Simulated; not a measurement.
# CH5AlCl at 2 levels of theory: results, times and hardware

CH5AlCl has 8 atoms, and is taken here as neutral and with spin multiplicity 2. A geometry optimisation at the B3LYP-D4/def2-SVP level (75 basis functions) needed 3.8 s, on 2 threads of an AMD EPYC 9R45 (Zen 5). Every run below took under a minute.

Neighbour distances at the start: Al–Cl 2.12 Å, Al–C 1.95 Å, Al–H 1.57 Å, C–H 1.10 Å. No bond of normal length joins CH4AlCl and H, which come within 1.87 Å. Geometry optimisation, run with an electronic-structure code. Settings: 6-31G* (63 functions); unrestricted. PBE0-D4 took 27 s on 1 thread of an Arm Neoverse V2. Result: energy −743.36038 hartree, dipole 2.28 D.

Neighbour distances at the start: Al–Cl 2.12 Å, Al–C 1.95 Å, Al–H 1.57 Å, C–H 1.10 Å. No bond of normal length joins CH4AlCl and H, which come within 1.86 Å. Geometry optimisation, run with an electronic-structure code. Settings: def2-SVP (75 functions); unrestricted. B3LYP-D4 took 3.8 s on 2 threads of an AMD EPYC 9R45 (Zen 5). Result: energy −743.50656 hartree, dipole 1.76 D.

The B3LYP-D4/def2-SVP run was launched with `dft run input.yaml --threads 2 --pin off --max-ram 3072MiB --backend cpu --events-out ev --progress --plain --runs-dir out`.

Times are wall-clock times, each measured once on a shared host, where other jobs can slow it. The times of the program are those of a development build of December 2026. Unless noted, its times include a search for a lower state from other starts. The results hold for the settings shown, and need not be converged.
